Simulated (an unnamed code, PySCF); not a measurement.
# Timings for CH10N2SSi2: r²SCAN, CCSD(T) and more

CH10N2SSi2 (SMILES CS[SiH](N)N[SiH3]) has 16 atoms, and is taken here as neutral and with spin multiplicity 1. A run at the CCSD(T)/def2-SVP level (146 basis functions) took 23 s in the unnamed code, on 4 threads of an Arm Neoverse V1.

Neighbour distances include: Si–S 2.17 Å, C–S 1.84 Å, Si–N 1.73 to 1.76 Å, Si–H 1.50 to 1.51 Å. Single points, computed with the unnamed code. Each run used 4 threads of an Arm Neoverse V1.
- MP2 (def2-TZVPP, 359 functions; 18 frozen orbitals): 9.6 s; energy −1129.23426 hartree, correlation energy −1.03376 hartree
- CCSD(T) (def2-SVP, 146 functions; 18 frozen orbitals): 23 s; energy −1128.58814 hartree, correlation energy −0.91865 hartree

No ratio is drawn from the two times, since the runs differ in settings.

Another geometry was used too. Neighbour distances include: Si–S 2.15 Å, C–S 1.82 Å, Si–N 1.72 to 1.73 Å, Si–H 1.45 to 1.47 Å. TDDFT calculation with polarisability, run with PySCF 2.14.0 (with in-house routines). Settings: def2-SVPD (215 functions); density fitting; PBE0 (6 singlets and 2 triplets). Result: lowest singlet excitation 5.55 eV, HOMO–LUMO gap 6.72 eV.

Another geometry was used too. Neighbour distances include: Si–S 2.15 Å, C–S 1.82 Å, Si–N 1.72 to 1.73 Å, Si–H 1.46 to 1.47 Å. Single point, run with the unnamed code. Settings: def2-SVP (146 functions); no search from other starts. r²SCAN-D4 took 2.2 s on 4 threads of an Arm Neoverse V1. Result: energy −1130.31502 hartree.

The CCSD(T)/def2-SVP run was launched with `dft run input.yaml --threads 4 --pin off --max-ram 7830MiB --events-out events.jsonl --progress --plain --runs-dir runs`.

Times are wall-clock times, each measured once on a shared host, where other jobs can slow it. The unnamed code was a development build of December 2026, and later builds may differ in speed. Unless noted, its times include a search for a lower state from other starts. Results belong to these settings; their convergence is not shown here.
